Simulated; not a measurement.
# Rb2O3 at 3 levels of theory: results, times and hardware

The system is a crystal of composition Rb2O3. A relaxation of cell and atoms at the r²SCAN level (20 atoms, 6×6×6 k mesh) finished in 1.8 min, on 8 threads of an Arm Neoverse V2. Every run below took under five minutes.

Starting cell: 20 atoms, space group I-43d, edges of 8.129 Å, angles of 109.5°, 20.67 Å³ per atom. Relaxations of cell and atoms, computed with an electronic-structure code. Settings: a 6×6×6 k mesh; no spin polarisation. Each one ran with 8 threads of an Arm Neoverse V2.

| Method | Basis | Relaxed volume (Å³/atom) | Gap (eV) | Wall time | Notes |
| --- | --- | --- | --- | --- | --- |
| LDA | PAW, 420 eV | 17.49 | none | 56 s |  |
| PBEsol | PAW, 420 eV | 19.01 | none | 67 s |  |
| r²SCAN | PAW, 500 eV | 19.39 | none | 1.8 min | also fields on a grid |

No ratio to LDA is drawn for r²SCAN, since the runs differ in settings.

The r²SCAN run was launched with `dft run input.yaml --threads 8 --pin off --max-ram 22528MiB --backend cpu --events-out ev --progress --plain --runs-dir out`.

Each time is the wall time of a single run on a host shared with other jobs, which makes it rough. The times of the program are those of a development build of December 2026. Results belong to these settings; their convergence is not shown here.
